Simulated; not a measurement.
# B2O: results and run times by method

The system is a crystal of composition B2O. A run at the r²SCAN level (6 atoms, 10×10×10 k mesh) took 11 s, on 1 thread of an Intel Xeon 6975P-C (Granite Rapids). Every run below took under a minute.

Starting cell: 6 atoms, space group Imma, edges of 4.125 Å, angles of 121.5°, 108.5° and 99.2°, 8.66 Å³ per atom. Relaxation of cell and atoms, computed with an electronic-structure code. Settings: plane waves to 420 eV with PAW; a 6×6×6 k mesh; no spin polarisation. PBE took 15 s on 1 thread of an Intel Xeon 6975P-C (Granite Rapids). Result: relaxed volume 10.44 Å³/atom, no gap.

Another cell: 6 atoms, space group Imma, edges of 4.430 Å, angles of 125.6°, 102.4° and 101.7°, 10.48 Å³ per atom. Single point with forces and stress, computed with an electronic-structure code. Settings: plane waves to 500 eV with PAW; a 10×10×10 k mesh; no spin polarisation. r²SCAN took 11 s on 1 thread of an Intel Xeon 6975P-C (Granite Rapids). Result: no gap, pressure −2.2 GPa, largest force 0.242 eV/Å.

The r²SCAN run was launched with `dft run input.yaml --threads 1 --pin off --max-ram 2560MiB --backend cpu --events-out ev --progress --plain --runs-dir out`.

Each time is the wall time of a single run on a shared host, where other jobs can slow it. The times of the program are those of a development build of December 2026. The results hold for the settings shown, and need not be converged.
